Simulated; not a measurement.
CH9ClSi3: results and run times by method

CH9ClSi3 (SMILES C[SiH](Cl)[SiH2][SiH3]) has 14 atoms, and is taken here as neutral and with spin multiplicity 1. A run at the CCSD(T)/def2-SVP level (131 basis functions) needed 6.3 s, on 2 threads of an Intel Xeon 6975P-C (Granite Rapids). Every run below took under ten seconds.

Neighbour distances include: Si–Cl 2.11 Å, Si–Si 2.35 Å, Si–C 1.88 Å, Si–H 1.50 to 1.51 Å. Single points, computed with an electronic-structure code. Each run used 2 threads of an Intel Xeon 6975P-C (Granite Rapids).

Method   Basis                       Energy (hartree)  Correlation energy (hartree)  Wall time  Notes
MP2      def2-TZVPP (325 functions)  −1370.26863       −0.74459                      7.5 s      21 frozen orbitals
CCSD(T)  def2-SVP (131 functions)    −1369.69573       −0.68220                      6.3 s      21 frozen orbitals

No cost ratio is given, since the runs differ in settings.

Another geometry was used too. Neighbour distances include: Si–Cl 2.05 Å, Si–Si 2.32 Å, Si–C 1.90 Å, Si–H 1.46 to 1.47 Å. Single point, run with an electronic-structure code. Settings: def2-SVP (131 functions); no search from other starts. r²SCAN-D4 took 1.5 s on 2 threads of an Intel Xeon 6975P-C (Granite Rapids). Result: energy −1371.66622 hartree, HOMO–LUMO gap 6.19 eV.

The CCSD(T)/def2-SVP run was launched with:
    dft run input.yaml --threads 2 --pin off --max-ram 5220MiB --events-out events.jsonl --progress --plain --runs-dir runs

Times are wall-clock times, each measured once on a host shared with other jobs, which makes it rough. The program was a development build of December 2026, and later builds may differ in speed. Unless noted, its times include a search for a lower state from other starts. The results hold for the settings shown, and need not be converged.
